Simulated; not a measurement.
# AuH3SO: results and run times by method

AuH3SO (SMILES [OH2+][Au-][SH]) has 6 atoms, and is taken here as neutral and with spin multiplicity 1. A run at the CCSD(T)/def2-QZVPP level (305 basis functions) needed 12 s, on one NVIDIA H100 GPU and 2 threads of an AMD EPYC 7R13 (Zen 3). Every run below took under a minute.

Neighbour distances: Au–S 2.23 Å, Au–O 2.19 Å, S–H 1.35 Å, O–H 0.96 Å. Single points, computed with an electronic-structure code. Settings: core potential.

| Method | Basis | Energy (hartree) | Correlation energy (hartree) | HOMO–LUMO gap (eV) | Dipole (D) | Wall time | Hardware | Notes |
| --- | --- | --- | --- | --- | --- | --- | --- | --- |
| BLYP-D4 | def2-TZVPP (171 functions) | −611.02619 | – | 2.52 | – | 3.5 s | 2 threads, AMD EPYC 7R13 (Zen 3) |  |
| revPBE-D4 | def2-TZVPP (171 functions) | −611.05068 | – | 2.66 | – | 3.1 s | 2 threads, AMD EPYC 7R13 (Zen 3) |  |
| B97M-V | def2-TZVPP (171 functions) | −610.90945 | – | 3.08 | – | 10 s | 2 threads, AMD EPYC 7R13 (Zen 3) |  |
| r²SCAN-D4 | def2-TZVPP (171 functions) | −611.04746 | – | 3.26 | 6.67 | 8.0 s | 2 threads, AMD EPYC 7R13 (Zen 3) | also forces |
| HSE06-D4 | def2-TZVPP (171 functions) | −610.81671 | – | 3.87 | – | 3.6 s | 2 threads, AMD EPYC 7R13 (Zen 3) |  |
| LC-ωPBE | def2-TZVPP (171 functions) | −610.91217 | – | 9.27 | – | 3.8 s | 2 threads, AMD EPYC 7R13 (Zen 3) |  |
| PBE0-D4 | def2-TZVPP (171 functions) | −610.82824 | – | 4.63 | – | 6.0 s | 2 threads, AMD EPYC 7R13 (Zen 3) |  |
| B2PLYP | def2-TZVPP (171 functions) | −610.73419 | – | – | – | 8.0 s | 2 threads, AMD EPYC 7R13 (Zen 3) | 6 frozen orbitals |
| RPA@PBE | def2-TZVPP (171 functions) | −610.48299 | −1.51512 | – | – | 6.5 s | 2 threads, AMD EPYC 7R13 (Zen 3) | 6 frozen orbitals |
| CCSD(T) | def2-TZVPP (171 functions) | −610.10231 | −1.08578 | – | – | 9.5 s | 1 × NVIDIA H100 + 2 threads, AMD EPYC 7R13 (Zen 3) | 6 frozen orbitals |
| CCSD(T) | def2-QZVPP (305 functions) | −610.23834 | −1.20539 | – | – | 12 s | 1 × NVIDIA H100 + 2 threads, AMD EPYC 7R13 (Zen 3) | 6 frozen orbitals |

No ratio to BLYP-D4/def2-TZVPP is drawn for the higher levels, because of different hardware or settings or possibly different loads on the hosts. A busy host probably lengthened several of these runs.

The CCSD(T)/def2-QZVPP run was launched with `dft run in.yaml --threads 2 --pin off --events-out ev --progress --plain --max-ram 32768MiB --backend cuda --devices 0, --max-vram 18GiB`.

Times are wall-clock times, each measured once on a host shared with other jobs, which makes it rough. Other jobs may have used the GPU too. The times of the program are those of a development build of December 2026. Unless noted, its times include a search for a lower state from other starts. The results hold for the settings shown, and need not be converged.
